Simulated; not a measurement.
# Timings for W24Se47Br: PBE, HSE06 and more

The system is a supercell of composition W24Se47Br with a charge of +1 per cell. A run at the HSE06 level (72 atoms, 1×1×1 shifted k mesh) needed 35 s, on one NVIDIA H100 GPU and 4 threads of an AMD EPYC 7R13 (Zen 3), building on an earlier run. Every run below took under a minute.

Cell: 72 atoms, edges of 11.258, 11.258 and 12.826 Å, angles of 90°, 90° and 120°, 19.55 Å³ per atom. Single points with forces, computed with an electronic-structure code. Settings: no spin polarisation. Each one ran with one NVIDIA H100 GPU and 4 threads of an AMD EPYC 7R13 (Zen 3).

| Method | Basis | k mesh | Gap (eV) | Largest force (eV/Å) | Wall time | Notes |
| --- | --- | --- | --- | --- | --- | --- |
| PBE | PAW (an earlier set), 420 eV | 2×2×2 shifted | 1.19 | 0.059 | 16 s | started from an earlier run; also populations and analysis of states |
| r²SCAN | PAW (an earlier set), 500 eV | 2×2×2 shifted | 1.31 | 0.357 | 8.7 s |  |
| HSE06 | PAW (an earlier set), 420 eV | 1×1×1 shifted | 2.22 | 0.558 | 35 s | started from an earlier run; also populations and analysis of states |

No ratio to PBE is drawn for r²SCAN or HSE06, since the runs differ in settings.

Times are wall-clock times, each measured once on a host shared with other jobs, which makes it rough. Other jobs may have used the GPU too. The program was a development build of December 2026, and later builds may differ in speed. Gaps lie between the cell's highest filled and lowest empty level on the k mesh. The results hold for the settings shown, and need not be converged.
